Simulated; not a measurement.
# C12H16Zr: results and run times by method

C12H16Zr has 29 atoms, and is taken here as neutral and with spin multiplicity 3, which need not be its ground state. A run at the PBE0-D4/def2-SVP level (279 basis functions) took 76 s, on 4 threads of an Arm Neoverse V2. Every run below took under five minutes.

Neighbour distances: Zr–C 2.27 to 2.56 Å, C–C 1.42 to 1.43 Å, C–H 1.09 to 1.11 Å. Single points, computed with an electronic-structure code. Settings: def2-SVP (279 functions); unrestricted; no search from other starts; core potential. Each one ran with 4 threads of an Arm Neoverse V2.
- PBE-D4 (started from an earlier run): 24 s; energy −512.96221 hartree
- r²SCAN-D4 (started from an earlier run): 2.0 min; energy −513.29469 hartree
- PBE0-D4: 76 s; energy −512.99566 hartree

No ratio to PBE-D4 is drawn for r²SCAN-D4 or PBE0-D4, because of different settings or a start from an earlier run.

The PBE0-D4 run was launched with `dft run in.yaml --threads 4 --pin off --events-out ev --progress --plain --max-ram 6963MiB`.

Times are wall-clock times, each measured once on a host shared with other jobs, which makes it rough. The times of the program are those of a development build of December 2026. The results hold for the settings shown, and need not be converged.
